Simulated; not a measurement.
# Zn8Al15GeO32 at 2 levels of theory: results, times and hardware

The system is a supercell of composition Zn8Al15GeO32. A run at the HSE06 level (56 atoms, 1×1×1 shifted k mesh) needed 22 s, on one NVIDIA GB300 GPU and 8 threads of an Arm Neoverse V2.

Cell: 56 atoms, edges of 8.091 Å, angles of 90°, 9.46 Å³ per atom. Single points with forces, populations and analysis of states, computed with an electronic-structure code. Settings: a 1×1×1 shifted k mesh; spin-polarised; symmetry off. Hardware for each run: one NVIDIA GB300 GPU and 8 threads of an Arm Neoverse V2.
- r²SCAN (plane waves to 500 eV with PAW): 5.3 s; gap 0.74 eV, largest force 0.148 eV/Å, net moment 1.00 μB
- HSE06 (plane waves to 420 eV with PAW): 22 s; gap 1.52 eV, largest force 0.231 eV/Å, net moment 1.00 μB

No ratio is drawn from the two times, since the runs differ in settings.

The HSE06 run was launched with `dft run in.yaml --threads 8 --pin off --max-ram 118750MiB --runs-dir r --events-out ev --progress --plain --backend cuda --devices 0,`.

Times are wall-clock times, each measured once on a host shared with other jobs, which makes it rough. Other jobs may have used the GPU too. The times of the program are those of a development build of December 2026. With spin, its times can include a search for a lower state. Gaps lie between the cell's highest filled and lowest empty level on the k mesh. The 1×1×1 mesh is coarse, and a denser one would cost more. Results belong to these settings; their convergence is not shown here.
